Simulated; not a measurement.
# What PBE and r²SCAN cost for Ti6Rh7Al16

The system is a periodic cell of composition Ti6Rh7Al16. A run at the r²SCAN level (29 atoms, 5×5×5 k mesh) finished in 96 s, on 1 thread of an Intel Xeon Platinum 8488C (Sapphire Rapids).

Cell: 29 atoms, space group Fm-3m, edges of 8.575 Å, angles of 60°, 15.38 Å³ per atom. Single points with forces, stress, populations, fields on a grid and field gradients, run with an electronic-structure code. Settings: a 5×5×5 k mesh; no spin polarisation. Hardware for each run: 1 thread of an Intel Xeon Platinum 8488C (Sapphire Rapids).
- PBE (plane waves to 420 eV with PAW): 47 s; no gap, pressure −0.1 GPa, largest force 0.102 eV/Å
- r²SCAN (plane waves to 500 eV with PAW): 96 s; no gap, pressure −2.8 GPa, largest force 0.161 eV/Å

No ratio is drawn from the two times, since the runs differ in settings.

The r²SCAN run was launched with `dft run input.yaml --threads 1 --pin off --max-ram 2560MiB --backend cpu --events-out ev --progress --plain --runs-dir out`.

Each time is the wall time of a single run on a host shared with other jobs, which makes it rough. The program was a development build of December 2026, and later builds may differ in speed. Results belong to these settings; their convergence is not shown here.
